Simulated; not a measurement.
```
Zn Al O
1.0
     0.00000    4.07836    4.07836
     4.07836    0.00000    4.07836
     4.07836    4.07836    0.00000
Zn Al O
2 4 8
Direct
  0.12500 0.12500 0.12500
  0.87500 0.87500 0.87500
  0.50000 0.50000 0.50000
  0.00000 0.50000 0.50000
  0.50000 0.50000 0.00000
  0.50000 0.00000 0.50000
  0.26340 0.26340 0.26340
  0.29020 0.73660 0.73660
  0.26340 0.26340 0.70980
  0.73660 0.29020 0.73660
  0.70980 0.26340 0.26340
  0.73660 0.73660 0.73660
  0.26340 0.70980 0.26340
  0.73660 0.73660 0.29020
```

Level: r2SCAN, no spin polarisation; 500 eV; 6×6×6 Γ-centred mesh; fermi-dirac occupations (width 0.1 eV); the program, fixed geometry.

[The picture that belongs here is missing.]

Panels from left to right: valence density on a log scale, ELF, electrostatic potential, in the plane spanned by b and c at height 0.263 along a; atoms within 0.2 Å of the plane are lettered, and the cell is drawn twice along b and c. The fields are smooth PAW ones with compensation charges, not the true ones near nuclei; the deepest part of the potential is clipped and its zero is the program's own.

On a coarse grid of this plane the smooth valence density runs from 0.057 to 7.1 e/Å³ and the ELF reaches 0.83.

Origin: a database entry at a rescaled volume.

Time and hardware: a run of the calculation behind this (14 atoms in its input) took 2.5 min of wall time on one thread of Arm Neoverse V1, with a peak memory of 0.85 GiB. Command: `dft run input.yaml --threads 1 --pin off --max-ram 2560MiB --backend cpu --events-out ev --progress --plain --runs-dir out`. The host was shared, and the program was a development build.
